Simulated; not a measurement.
What PBE and CCSD(T) cost for C4H7N

C4H7N has 12 atoms, and is taken here with a charge of +1 and with spin multiplicity 2. A run at the CCSD(T)/cc-pVDZ level (105 basis functions) needed 3.5 min, on 1 thread of an Arm Neoverse V2.

Neighbour distances: C–N 1.40 Å, C–C 1.30 to 1.50 Å, N–H 1.01 Å, C–H 1.09 Å. Single points, computed with an electronic-structure code. Settings: unrestricted. Each one ran with 1 thread of an Arm Neoverse V2.

Method   Basis                    Energy (hartree)  Correlation energy (hartree)  Wall time  Notes
PBE      cc-pVDZ (105 functions)  −210.77168        –                             13 s
revPBE   cc-pVDZ (105 functions)  −210.99622        –                             12 s
HF       cc-pVDZ (105 functions)  −209.69091        –                             11 s
B3LYP    6-31G* (89 functions)    −211.03982        –                             16 s
MP2      cc-pVDZ (105 functions)  −210.35217        −0.66126                      11 s       5 frozen orbitals
CCSD(T)  cc-pVDZ (105 functions)  −210.43808        −0.74718                      3.5 min    5 frozen orbitals

No ratio to PBE/cc-pVDZ is drawn for B3LYP/6-31G*, MP2/cc-pVDZ or CCSD(T)/cc-pVDZ, because of different settings or searches for a lower state. MP2/cc-pVDZ gives 89 % of the correlation energy of CCSD(T)/cc-pVDZ.

The CCSD(T)/cc-pVDZ run was launched with:
    dft run molecule.yaml --threads 1 --pin off --max-ram 2610MiB --events-out events.jsonl --progress --plain --runs-dir runs

Times are wall-clock times, each measured once on a shared host, where other jobs can slow it. The program was a development build of December 2026, and later builds may differ in speed. Unless noted, its times include a search for a lower state from other starts. The results hold for the settings shown, and need not be converged.
